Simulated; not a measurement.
# How long does CCSD(T) take for SiNH3OCl2?

SiNH3OCl2 has 8 atoms, and is taken here as neutral and with spin multiplicity 1. A run at the CCSD(T)/def2-TZVPP level (230 basis functions) needed 79 s, on 4 threads of a virtual AMD Turin.

Neighbour distances: Si–Cl 2.06 Å, Si–O 1.52 Å, Si–N 1.92 Å, N–H 1.02 Å. The geometry need not be a minimum. Single points, run with an electronic-structure code. Hardware for each run: 4 threads of a virtual AMD Turin.

| Method | Basis | Energy (hartree) | Correlation energy (hartree) | HOMO–LUMO gap (eV) | Wall time | Notes |
| --- | --- | --- | --- | --- | --- | --- |
| LDA | def2-TZVPP (230 functions) | −1336.82196 | – | – | 1.3 s |  |
| PBE-D4 | def2-TZVPP (230 functions) | −1341.27603 | – | – | 1.9 s |  |
| B97M-V | def2-TZVPP (230 functions) | −1341.59366 | – | – | 7.0 s |  |
| r²SCAN-D4 | def2-TZVPP (230 functions) | −1341.79008 | – | – | 3.6 s |  |
| HF | STO-3G (40 functions) | −1324.14246 | – | – | 0.25 s |  |
| B3LYP-D4 | def2-TZVPP (230 functions) | −1341.99736 | – | – | 2.7 s |  |
| PBE0-D4 | def2-TZVPP (230 functions) | −1341.37611 | – | 6.98 | 2.9 s |  |
| ωB97M-V | def2-TZVPP (230 functions) | −1341.83492 | – | – | 7.0 s |  |
| PBE-QIDH | def2-TZVPP (230 functions) | −1341.10479 | – | – | 5.5 s | 17 frozen orbitals |
| MP2 | def2-QZVPP (414 functions) | −1340.33112 | −1.04231 | – | 15 s | 17 frozen orbitals |
| RPA@PBE | def2-TZVPP (230 functions) | −1340.70069 | −1.51854 | – | 3.6 s | 17 frozen orbitals |
| CCSD(T) | def2-TZVPP (230 functions) | −1340.28382 | −1.03649 | – | 79 s | 17 frozen orbitals |

With matching settings and hardware, PBE-QIDH/def2-TZVPP took about 2.9 times as long as PBE-D4/def2-TZVPP, RPA@PBE/def2-TZVPP about 1.9 times and CCSD(T)/def2-TZVPP about 41 times. No ratio to PBE-D4/def2-TZVPP is drawn for MP2/def2-QZVPP, since the runs differ in settings.

The CCSD(T)/def2-TZVPP run was launched with `dft run in.yaml --threads 4 --pin off --events-out ev --progress --plain --max-ram 9574MiB`.

Times are wall-clock times, each measured once on a shared host, where other jobs can slow it. The times of the program are those of a development build of December 2026. Unless noted, its times include a search for a lower state from other starts. The results hold for the settings shown, and need not be converged.
